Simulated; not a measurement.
# Timings for SiSbNH2ClF: HF and r²SCAN

SiSbNH2ClF has 7 atoms, and is taken here with a charge of +1 and with spin multiplicity 2. A run at the r²SCAN-D4/def2-SVP level (100 basis functions) finished in 3.9 s, on 2 threads of an Intel Xeon Platinum 8259CL (Cascade Lake).

Neighbour distances include: Sb–F 2.03 Å, Sb–N 2.11 Å, Si–Cl 1.94 Å, Si–N 1.68 Å. Single points, run with an electronic-structure code. Settings: unrestricted. Each one ran with 2 threads of an Intel Xeon Platinum 8259CL (Cascade Lake).
- r²SCAN-D4 (def2-SVP, 100 functions; no search from other starts; core potential): 3.9 s; energy −1145.14257 hartree
- HF (STO-3G, 57 functions): 4.2 s; energy −7144.33949 hartree

No ratio is drawn from the two times, since the runs differ in settings.

The r²SCAN-D4/def2-SVP run was launched with `dft run input.yaml --threads 2 --pin off --max-ram 4350MiB --events-out events.jsonl --progress --plain --runs-dir runs`.

Each time is the wall time of a single run on a host shared with other jobs, which makes it rough. The times of the program are those of a development build of December 2026. Unless noted, its times include a search for a lower state from other starts. Results belong to these settings; their convergence is not shown here.
